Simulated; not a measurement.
# The cost of calculations on Pt4Sn

Pt4Sn has 5 atoms, and is taken here with a charge of −1 and with spin multiplicity 2. A run at the RPA@PBE/def2-TZVPD level (228 basis functions) finished in 34 s, on 4 threads of an Arm Neoverse V2, building on an earlier run.

Neighbour distances: Pt–Pt 2.58 to 2.60 Å, Pt–Sn 2.71 Å. Single points, run with an electronic-structure code. Settings: def2-TZVPD (228 functions); unrestricted; no search from other starts; core potential; started from an earlier run. Each run used 4 threads of an Arm Neoverse V2.

| Method | Energy (hartree) | Correlation energy (hartree) | Wall time | Notes |
| --- | --- | --- | --- | --- |
| PBE-D4 | −692.15517 | – | 21 s | also forces |
| B97M-V | −691.84610 | – | 66 s |  |
| r²SCAN-D4 | −692.23288 | – | 31 s |  |
| PBE0-D4 | −691.89277 | – | 84 s |  |
| r²SCANh-D4 | −692.09998 | – | 46 s |  |
| PBE-QIDH | −690.96439 | – | 54 s | 4 frozen orbitals |
| MP2 | −689.35634 | −2.22702 | 45 s | 4 frozen orbitals |
| RPA@PBE | −689.80361 | −2.83706 | 34 s | 4 frozen orbitals |

No ratio to PBE-D4 is drawn for the higher levels, since the runs differ in settings. ⟨S²⟩ of the unrestricted determinant reaches 1.97, against 0.75 for a pure spin state.

The RPA@PBE run was launched with `dft run in.yaml --threads 4 --pin off --events-out ev --progress --plain --max-ram 4787MiB`.

Each time is the wall time of a single run on a host shared with other jobs, which makes it rough. The program was a development build of December 2026, and later builds may differ in speed. Results belong to these settings; their convergence is not shown here.
